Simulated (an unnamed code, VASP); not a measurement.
# Cs2NaBr3 at 2 levels of theory: results, times and hardware

The system is a crystal of composition Cs2NaBr3. A relaxation of cell and atoms at the r²SCAN+rVV10 level (6 atoms, 6×6×2 k mesh) took 69 min in VASP, with 1 MPI rank on an AMD EPYC (Zen 5).

Starting cell: 6 atoms, space group P-3m1, edges of 4.730, 4.730 and 12.008 Å, angles of 90°, 90° and 120°, 38.77 Å³ per atom. Relaxation of cell and atoms, run with VASP 6.6.1. Settings: plane waves to 550 eV with PAW (Br, Cs_sv, Na_pv); a 6×6×2 k mesh; no spin polarisation. r²SCAN+rVV10 took 69 min with 1 MPI rank on an AMD EPYC (Zen 5). Result: relaxed volume 38.85 Å³/atom, gap 4.59 eV.

The time of r²SCAN+rVV10 includes a first relaxation with PBE, which took 6.5 min.

Starting cell: 6 atoms, space group P-3m1, edges of 4.786, 4.786 and 11.877 Å, angles of 90°, 90° and 120°, 39.27 Å³ per atom. Relaxation of cell and atoms, run with the unnamed code. Settings: plane waves to 420 eV with PAW; a 6×6×2 k mesh; no spin polarisation; PBEsol. Result: relaxed volume 38.77 Å³/atom, gap 4.00 eV.

Each step of the r²SCAN+rVV10 run was launched with `mpirun -np 1 vasp_std > vasp.out`.

Times are wall-clock times, each measured once on a host shared with other jobs, which makes it rough. The unnamed code was a development build of December 2026. Gaps are read on the k mesh, which can miss the band edges. The results hold for the settings shown, and need not be converged.
